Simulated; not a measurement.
# The cost of calculations on C4HFN2Se

C4HFN2Se (SMILES N#Cc1nc(F)c[se]1) has 9 atoms, and is taken here as neutral and with spin multiplicity 1. A run at the CCSD(T)/def2-SVP level (135 basis functions) needed 33 s, on 4 threads of an Arm Neoverse V1. Every run below took under a minute.

Neighbour distances include: C–Se 1.84 to 1.88 Å, C–F 1.31 Å, C–N 1.16 to 1.34 Å, C–C 1.37 to 1.42 Å. Single points, computed with an electronic-structure code. Each one ran with 4 threads of an Arm Neoverse V1.
- MP2 (def2-TZVPP, 279 functions; 16 frozen orbitals): 8.4 s; energy −2761.83453 hartree, correlation energy −1.51469 hartree
- CCSD(T) (def2-SVP, 135 functions; 16 frozen orbitals): 33 s; energy −2760.89441 hartree, correlation energy −1.29930 hartree

No cost ratio is given, since the runs differ in settings.

Another geometry was used too. Neighbour distances include: C–Se 1.84 to 1.91 Å, C–F 1.33 Å, C–N 1.15 to 1.33 Å, C–C 1.37 to 1.40 Å. Single point, run with an electronic-structure code. Settings: def2-SVP (135 functions); no search from other starts. r²SCAN-D4 took 2.1 s on 4 threads of an Arm Neoverse V1. Result: energy −2763.12562 hartree.

The CCSD(T)/def2-SVP run was launched with `dft run input.yaml --threads 4 --pin off --max-ram 7830MiB --events-out events.jsonl --progress --plain --runs-dir runs`.

Times are wall-clock times, each measured once on a shared host, where other jobs can slow it. The times of the program are those of a development build of December 2026. Unless noted, its times include a search for a lower state from other starts. The results hold for the settings shown, and need not be converged.
